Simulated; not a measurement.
# What PBE and CCSD(T) cost for C2H3F

C2H3F has 6 atoms, and is taken here as neutral and with spin multiplicity 1. A run at the CCSD(T)/def2-TZVPP level (135 basis functions) took 9.5 s, on 2 threads of an Arm Neoverse V1. Every run below took under ten seconds.

Neighbour distances: C–F 1.32 Å, C–C 1.48 Å, C–H 1.09 to 1.10 Å. Single points, computed with an electronic-structure code. Each one ran with 2 threads of an Arm Neoverse V1.

| Method | Basis | Energy (hartree) | Correlation energy (hartree) | HOMO–LUMO gap (eV) | Wall time | Notes |
| --- | --- | --- | --- | --- | --- | --- |
| BLYP-D4 | def2-TZVPP (135 functions) | −177.78108 | – | – | 0.80 s |  |
| PBE-D4 | def2-TZVPP (135 functions) | −177.61614 | – | – | 0.85 s |  |
| B97M-V | def2-TZVPP (135 functions) | −177.78300 | – | – | 3.7 s |  |
| r²SCAN-D4 | def2-TZVPP (135 functions) | −177.72306 | – | – | 1.6 s |  |
| B3LYP-D4 | def2-TZVPP (135 functions) | −177.82529 | – | – | 1.1 s |  |
| PBE0-D4 | def2-TZVPP (135 functions) | −177.62252 | – | 4.78 | 1.1 s |  |
| ωB97M-V | def2-TZVPP (135 functions) | −177.75469 | – | – | 3.4 s |  |
| PBE-QIDH | def2-TZVPP (135 functions) | −177.59320 | – | – | 1.7 s | 3 frozen orbitals |
| MP2 | def2-QZVPP (261 functions) | −177.49725 | −0.60230 | – | 6.0 s | 3 frozen orbitals |
| RPA@PBE | def2-TZVPP (135 functions) | −177.76163 | −0.91292 | – | 2.1 s | 3 frozen orbitals |
| CCSD(T) | def2-TZVPP (135 functions) | −177.49274 | −0.60579 | – | 9.5 s | 3 frozen orbitals |

At the same numerical settings on the same kind of machine, PBE-QIDH/def2-TZVPP took about 0.46 times as long as B97M-V/def2-TZVPP, RPA@PBE/def2-TZVPP about 0.57 times and CCSD(T)/def2-TZVPP about 2.6 times. A ratio under one can come from fewer iterations or a quieter host. No ratio to B97M-V/def2-TZVPP is drawn for MP2/def2-QZVPP, since the runs differ in settings.

The CCSD(T)/def2-TZVPP run was launched with `dft run in.yaml --threads 2 --pin off --events-out ev --progress --plain --max-ram 4352MiB`.

Times are wall-clock times, each measured once on a shared host, where other jobs can slow it. The times of the program are those of a development build of December 2026. Unless noted, its times include a search for a lower state from other starts. Results belong to these settings; their convergence is not shown here.
